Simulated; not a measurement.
# C3H6OS at 11 levels of theory: results, times and hardware

C3H6OS (SMILES C1CSCO1) has 11 atoms, and is taken here as neutral and with spin multiplicity 1. A run at the CCSD(T)/def2-TZVPP level (250 basis functions) took 3.2 min, on 4 threads of an Arm Neoverse V1. Every run below took under five minutes.

Neighbour distances: C–S 1.81 to 1.84 Å, C–O 1.39 to 1.41 Å, C–C 1.52 Å, C–H 1.09 to 1.10 Å. Single points, run with an electronic-structure code. Each one ran with 4 threads of an Arm Neoverse V1.

| Method | Basis | Energy (hartree) | Correlation energy (hartree) | HOMO–LUMO gap (eV) | Dipole (D) | Wall time | Notes |
| --- | --- | --- | --- | --- | --- | --- | --- |
| LDA | def2-TZVPP (250 functions) | −588.41448 | – | 4.65 | – | 2.0 s |  |
| revPBE-D4 | def2-TZVPP (250 functions) | −591.31538 | – | 4.79 | – | 3.4 s |  |
| B97M-V | def2-TZVPP (250 functions) | −591.29450 | – | 5.36 | – | 12 s |  |
| r²SCAN-D4 | def2-TZVPP (250 functions) | −591.28295 | – | 5.26 | 1.47 | 8.5 s | also forces |
| CAM-B3LYP-D4 | def2-TZVPP (250 functions) | −591.34230 | – | 9.45 | – | 3.9 s |  |
| HSE06-D4 | def2-TZVPP (250 functions) | −591.04677 | – | 6.23 | – | 5.0 s |  |
| PBE0-D4 | def2-TZVPP (250 functions) | −591.06503 | – | 7.01 | – | 5.5 s |  |
| PBE-QIDH | def2-TZVPP (250 functions) | −590.94458 | – | – | – | 7.5 s | 9 frozen orbitals |
| MP2 | def2-QZVPP (478 functions) | −590.56152 | −0.98332 | – | – | 39 s | 9 frozen orbitals |
| RPA@PBE | def2-TZVPP (250 functions) | −590.98996 | −1.48858 | – | – | 6.5 s | 9 frozen orbitals |
| CCSD(T) | def2-TZVPP (250 functions) | −590.55710 | −0.99903 | – | – | 3.2 min | 9 frozen orbitals |

At the same numerical settings on the same kind of machine, PBE-QIDH/def2-TZVPP took about 3.7 times as long as LDA/def2-TZVPP, RPA@PBE/def2-TZVPP about 3.2 times and CCSD(T)/def2-TZVPP about 94 times. No ratio to LDA/def2-TZVPP is drawn for r²SCAN-D4/def2-TZVPP or MP2/def2-QZVPP, since the runs differ in settings.

The CCSD(T)/def2-TZVPP run was launched with `dft run in.yaml --threads 4 --pin off --events-out ev --progress --plain --max-ram 10444MiB`.

Times are wall-clock times, each measured once on a shared host, where other jobs can slow it. The times of the program are those of a development build of December 2026. Unless noted, its times include a search for a lower state from other starts. The results hold for the settings shown, and need not be converged.
